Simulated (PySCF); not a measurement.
# C4H6FNO at 2 levels of theory: results, times and hardware

C4H6FNO (SMILES COC(F)CC#N) has 13 atoms, and is taken here as neutral and with spin multiplicity 1. An NMR calculation at the PBE0/pcSseg-1 level (149 basis functions) finished in 13 s in PySCF, on 1 thread of an Intel Xeon Platinum 8488C (Sapphire Rapids). Every run below took under a minute.

Neighbour distances include: C–F 1.38 Å, C–O 1.36 to 1.41 Å, C–N 1.16 Å, C–C 1.45 to 1.52 Å. TDDFT calculation with polarisability, run with PySCF 2.14.0 (with in-house routines). Settings: def2-SVPD (194 functions); density fitting; continuum solvent, chloroform. CAM-B3LYP (6 singlets) took 27 s on 1 thread of an Intel Xeon Platinum 8488C (Sapphire Rapids). Result: lowest singlet excitation 7.67 eV, HOMO–LUMO gap 11.47 eV.

The geometry is the same as above. NMR calculation, run with PySCF 2.14.0 (with in-house routines). Settings: pcSseg-1 (149 functions); density fitting; continuum solvent, tetrahydrofuran. PBE0 took 13 s on 1 thread of an Intel Xeon Platinum 8488C (Sapphire Rapids). Result: mean C shielding 105.3 ppm, mean H shielding 27.62 ppm, HOMO–LUMO gap 9.11 eV.

Times are wall-clock times, each measured once on a host shared with other jobs, which makes it rough. The results hold for the settings shown, and need not be converged.
